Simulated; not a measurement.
# What HF and r²SCAN cost for C4H3BrClF

C4H3BrClF (SMILES C#CCC(F)(Cl)Br) has 10 atoms, and is taken here as neutral and with spin multiplicity 1. A run at the r²SCAN-D4/def2-SVP level (135 basis functions) took 1.8 s, on 4 threads of an Arm Neoverse V1. Every run below took under ten seconds.

Neighbour distances include: C–Br 1.97 Å, C–Cl 1.79 Å, C–F 1.35 Å, C–C 1.20 to 1.52 Å. Single points, run with an electronic-structure code. Hardware for each run: 4 threads of an Arm Neoverse V1.

| Method | Basis | Energy (hartree) | Wall time | Notes |
| --- | --- | --- | --- | --- |
| r²SCAN-D4 | def2-SVP (135 functions) | −3287.52890 | 1.8 s | no search from other starts |
| HF | STO-3G (55 functions) | −3248.55772 | 0.24 s |  |

No cost ratio is given, since the runs differ in settings.

The r²SCAN-D4/def2-SVP run was launched with `dft run input.yaml --threads 4 --pin off --max-ram 7830MiB --events-out events.jsonl --progress --plain --runs-dir runs`.

Each time is the wall time of a single run on a host shared with other jobs, which makes it rough. The times of the program are those of a development build of December 2026. Unless noted, its times include a search for a lower state from other starts. The results hold for the settings shown, and need not be converged.
